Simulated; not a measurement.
# C5H10F2O at 2 levels of theory: results, times and hardware

C5H10F2O (SMILES CCOC(C)C(F)F) has 18 atoms, and is taken here as neutral and with spin multiplicity 1. A run at the r²SCAN-D4/def2-SVP level (162 basis functions) needed 2.4 s, on 4 threads of an Arm Neoverse V1. Every run below took under ten seconds.

Neighbour distances: C–F 1.35 to 1.36 Å, C–O 1.41 to 1.42 Å, C–C 1.53 to 1.54 Å, C–H 1.09 to 1.10 Å. Single points, run with an electronic-structure code. Each one ran with 4 threads of an Arm Neoverse V1.

| Method | Basis | Energy (hartree) | Wall time | Notes |
| --- | --- | --- | --- | --- |
| r²SCAN-D4 | def2-SVP (162 functions) | −470.85570 | 2.4 s | no search from other starts |
| HF | STO-3G (50 functions) | −462.78233 | 0.24 s |  |

No cost ratio is given, since the runs differ in settings.

The r²SCAN-D4/def2-SVP run was launched with `dft run input.yaml --threads 4 --pin off --max-ram 7830MiB --events-out events.jsonl --progress --plain --runs-dir runs`.

Times are wall-clock times, each measured once on a shared host, where other jobs can slow it. The times of the program are those of a development build of December 2026. Unless noted, its times include a search for a lower state from other starts. The results hold for the settings shown, and need not be converged.
